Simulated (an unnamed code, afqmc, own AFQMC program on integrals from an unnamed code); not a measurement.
How long does CCSD(T) take for AlPH?

AlPH has 3 atoms, and is taken here with a charge of +1 and with spin multiplicity 3, which need not be its ground state. A run at the CCSD(T)/def2-QZVPP level (170 basis functions) took 8.5 s in the unnamed code, on one NVIDIA H100 GPU and 1 thread of an AMD EPYC 7R13 (Zen 3).

Neighbour distances: Al–P 2.14 Å, Al–H 1.58 Å. Single points, run with the unnamed code.

Method    Basis                       Energy (hartree)  Correlation energy (hartree)  Wall time  Hardware                                           Notes
PBE       cc-pVDZ (41 functions)      −583.72159        –                             2.0 s      1 thread, Intel Xeon at 2.5 GHz                    unrestricted
r²SCAN    cc-pVDZ (41 functions)      −583.96290        –                             3.6 s      1 thread, Intel Xeon at 2.5 GHz                    unrestricted
HF        cc-pVDZ (41 functions)      −582.94302        –                             1.5 s      1 thread, Intel Xeon at 2.5 GHz                    unrestricted
B3LYP     cc-pVDZ (41 functions)      −584.05888        –                             2.7 s      1 thread, Intel Xeon at 2.5 GHz                    unrestricted
PBE0      cc-pVDZ (41 functions)      −583.77699        –                             2.6 s      1 thread, Intel Xeon at 2.5 GHz                    unrestricted
ωB97M-V   cc-pVDZ (41 functions)      −583.98451        –                             9.5 s      1 thread, Intel Xeon at 2.5 GHz                    unrestricted
B2PLYP    cc-pVDZ (41 functions)      −583.77292        –                             2.7 s      1 thread, Intel Xeon at 2.5 GHz                    10 frozen orbitals; unrestricted
MP2       cc-pVDZ (41 functions)      −583.05782        −0.11935                      1.2 s      1 thread, Intel Xeon at 2.5 GHz                    10 frozen orbitals; restricted open-shell
RPA@PBE   cc-pVDZ (41 functions)      −583.17482        −0.24804                      2.5 s      1 thread, Intel Xeon at 2.5 GHz                    10 frozen orbitals; unrestricted
CCSD(T)   cc-pVDZ (41 functions)      −583.09118        −0.14816                      3.2 s      1 thread, Intel Xeon at 2.5 GHz                    10 frozen orbitals; unrestricted
CCSD(T)   def2-QZVPP (170 functions)  −583.16474        −0.19388                      8.5 s      1 × NVIDIA H100 + 1 thread, AMD EPYC 7R13 (Zen 3)  10 frozen orbitals; unrestricted
CCSDT(Q)  cc-pVDZ (41 functions)      −583.09250        −0.14948                      14 s       1 thread, Intel Xeon at 2.5 GHz                    10 frozen orbitals; unrestricted
CCSDTQ    6-31G (28 functions)        −582.93374        −0.07071                      8.0 s      1 × NVIDIA H100 + 1 thread, AMD EPYC 7R13 (Zen 3)  10 frozen orbitals; unrestricted
full CI   6-31G (28 functions)        −582.93374        –                             4.2 s      1 × NVIDIA H100 + 1 thread, AMD EPYC 7R13 (Zen 3)  10 frozen orbitals; restricted open-shell

No ratio to PBE/cc-pVDZ is drawn for the higher levels, because of different hardware or settings or searches for a lower state. CCSDT(Q)/cc-pVDZ lies 1.32 millihartree below CCSD(T)/cc-pVDZ.

The geometry is the same as above. Single point, computed with afqmc (an in-house AFQMC program). Settings: 6-31G (28 functions); unrestricted; 8 correlated electrons; integrals made beforehand. AFQMC/CISD (phaseless, with the CISD trial state; statistical error 0.06 millihartree) result: energy −582.93356 hartree.

The CCSD(T)/def2-QZVPP run was launched with:
    dft run in.yaml --threads 1 --pin off --events-out ev --progress --plain --max-ram 24576MiB --backend cuda --devices 0, --max-vram 18GiB

Times are wall-clock times, each measured once on a host shared with other jobs, which makes it rough. Other jobs may have used the GPU too. The times of the unnamed code are those of a development build of December 2026. Unless noted, its times include a search for a lower state from other starts. The results hold for the settings shown, and need not be converged.
